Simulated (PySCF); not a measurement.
# How long does PBE0 take for C5H7O?

C5H7O (SMILES C=CC1CC1[O-]) has 13 atoms, and is taken here with a charge of −1 and with spin multiplicity 1. An NMR calculation at the PBE0/pcSseg-1 level (137 basis functions) took 23 s in PySCF, on 1 thread of an Intel Xeon Platinum 8259CL (Cascade Lake). Every run below took under a minute.

Neighbour distances: C–O 1.27 Å, C–C 1.34 to 1.64 Å, C–H 1.08 to 1.12 Å. NMR calculations, run with PySCF 2.14.0 (with in-house routines). Settings: density fitting.

| Method | Basis | Mean C shielding (ppm) | Mean H shielding (ppm) | HOMO–LUMO gap (eV) | Wall time | Hardware | Notes |
| --- | --- | --- | --- | --- | --- | --- | --- |
| B3LYP | MINI (37 functions) | 161.9 | 28.22 | 3.94 | 2.9 s | 1 thread, AMD EPYC 7B13 (Zen 3) |  |
| PBE0 | pcSseg-1 (137 functions) | 106.5 | 28.92 | 4.53 | 23 s | 1 thread, Intel Xeon Platinum 8259CL (Cascade Lake) | also field gradients and a triplet excitation |
| ωB97X-D | aug-pcSseg-1 (219 functions) | 104.3 | 28.79 | 4.95 | 29 s | 1 thread, AMD EPYC 7B13 (Zen 3) |  |

No ratio to B3LYP/MINI is drawn for PBE0/pcSseg-1 or ωB97X-D/aug-pcSseg-1, since the runs differ in hardware or settings.

Times are wall-clock times, each measured once on a shared host, where other jobs can slow it. Results belong to these settings; their convergence is not shown here.
